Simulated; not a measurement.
# The cost of calculations on C4NS

C4NS (SMILES N#CC#C[C]=S) has 6 atoms, and is taken here as neutral and with spin multiplicity 2. A geometry optimisation at the MP2/def2-TZVPP level (197 basis functions) finished in 17 min, on 2 threads of an AMD EPYC (Zen 3).

Neighbour distances at the start: C–S 1.57 Å, C–N 1.19 Å, C–C 1.27 to 1.35 Å. Geometry optimisations, computed with an electronic-structure code. Settings: unrestricted.

| Method | Basis | Energy (hartree) | Dipole (D) | Wall time | Hardware | Notes |
| --- | --- | --- | --- | --- | --- | --- |
| LDA | def2-SVP (88 functions) | −601.75888 | 3.61 | 26 s | 2 threads, AMD EPYC (Zen 3) |  |
| r²SCAN-D4 | def2-TZVPP (197 functions) | −605.18149 | 3.39 | 50 s | 4 threads, Arm Neoverse V1 |  |
| HF | 6-31G* (94 functions) | −603.32213 | 2.56 | 2.1 min | 2 threads, AMD EPYC (Zen 3) |  |
| B3LYP-D4 | def2-TZVPP (197 functions) | −605.34723 | 3.56 | 39 s | 4 threads, Arm Neoverse V1 |  |
| PBE0-D4 | def2-TZVPP (197 functions) | −604.93010 | 3.52 | 45 s | 4 threads, Arm Neoverse V1 |  |
| B2PLYP | def2-TZVPP (197 functions) | −605.02625 | – | 61 s | 4 threads, AMD EPYC 9R45 (Zen 5) | 10 frozen orbitals |

No ratio to LDA/def2-SVP is drawn for the higher levels, since the runs differ in hardware and settings. ⟨S²⟩ of the unrestricted determinant reaches 2.14, against 0.75 for a pure spin state.

Neighbour distances at the start: C–S 1.54 Å, C–N 1.17 Å, C–C 1.24 to 1.34 Å. Geometry optimisation, computed with an electronic-structure code. Settings: def2-TZVPP (197 functions); unrestricted. MP2 (10 frozen orbitals) took 17 min on 2 threads of an AMD EPYC (Zen 3). Result: energy −604.26360 hartree, correlation energy −0.86415 hartree.

⟨S²⟩ of the unrestricted determinant reaches 1.28, against 0.75 for a pure spin state.

The MP2/def2-TZVPP run was launched with `dft run input.yaml --threads 2 --pin off --max-ram 5120MiB --backend cpu --events-out ev --progress --plain --runs-dir out`.

Times are wall-clock times, each measured once on a shared host, where other jobs can slow it. The program was a development build of December 2026, and later builds may differ in speed. Unless noted, its times include a search for a lower state from other starts. Results belong to these settings; their convergence is not shown here.
